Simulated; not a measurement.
The cost of calculations on C3H10Si2

C3H10Si2 (SMILES [SiH3]C1CC[SiH2]1) has 15 atoms, and is taken here as neutral and with spin multiplicity 1. A run at the CCSD(T)/def2-TZVPP level (317 basis functions) took 13 min, on 4 threads of an Arm Neoverse V2.

Neighbour distances: Si–C 1.86 to 1.89 Å, C–C 1.55 to 1.56 Å, Si–H 1.49 Å, C–H 1.09 to 1.10 Å. Single points, run with an electronic-structure code. Each one ran with 4 threads of an Arm Neoverse V2.

Method     Basis                       Energy (hartree)  Correlation energy (hartree)  HOMO–LUMO gap (eV)  Dipole (D)  Wall time  Notes
LDA        def2-TZVPP (317 functions)  −695.88182        –                             5.92                –           1.8 s
BLYP-D4    def2-TZVPP (317 functions)  −699.29747        –                             6.07                –           2.9 s
B97M-V     def2-TZVPP (317 functions)  −699.21835        –                             6.58                –           13 s
r²SCAN-D4  def2-TZVPP (317 functions)  −699.23246        –                             6.67                1.32        6.5 s      also forces
HSE06-D4   def2-TZVPP (317 functions)  −698.95530        –                             7.32                –           4.6 s
LC-ωPBE    def2-TZVPP (317 functions)  −699.10826        –                             12.84               –           3.4 s
PBE0-D4    def2-TZVPP (317 functions)  −698.97735        –                             8.09                –           4.4 s
B2PLYP     def2-TZVPP (317 functions)  −698.99728        –                             –                   –           7.5 s      13 frozen orbitals
MP2        def2-QZVPP (611 functions)  −698.17440        −0.81896                      –                   –           35 s       13 frozen orbitals
RPA@PBE    def2-TZVPP (317 functions)  −698.63580        −1.36534                      –                   –           8.0 s      13 frozen orbitals
CCSD(T)    def2-TZVPP (317 functions)  −698.19997        −0.86799                      –                   –           13 min     13 frozen orbitals

At the same numerical settings on the same kind of machine, B2PLYP/def2-TZVPP took about 4.2 times as long as LDA/def2-TZVPP, RPA@PBE/def2-TZVPP about 4.5 times and CCSD(T)/def2-TZVPP about 420 times. No ratio to LDA/def2-TZVPP is drawn for r²SCAN-D4/def2-TZVPP or MP2/def2-QZVPP, since the runs differ in settings.

The CCSD(T)/def2-TZVPP run was launched with:
    dft run in.yaml --threads 4 --pin off --events-out ev --progress --plain --max-ram 10444MiB

Times are wall-clock times, each measured once on a host shared with other jobs, which makes it rough. The program was a development build of December 2026, and later builds may differ in speed. Unless noted, its times include a search for a lower state from other starts. The results hold for the settings shown, and need not be converged.
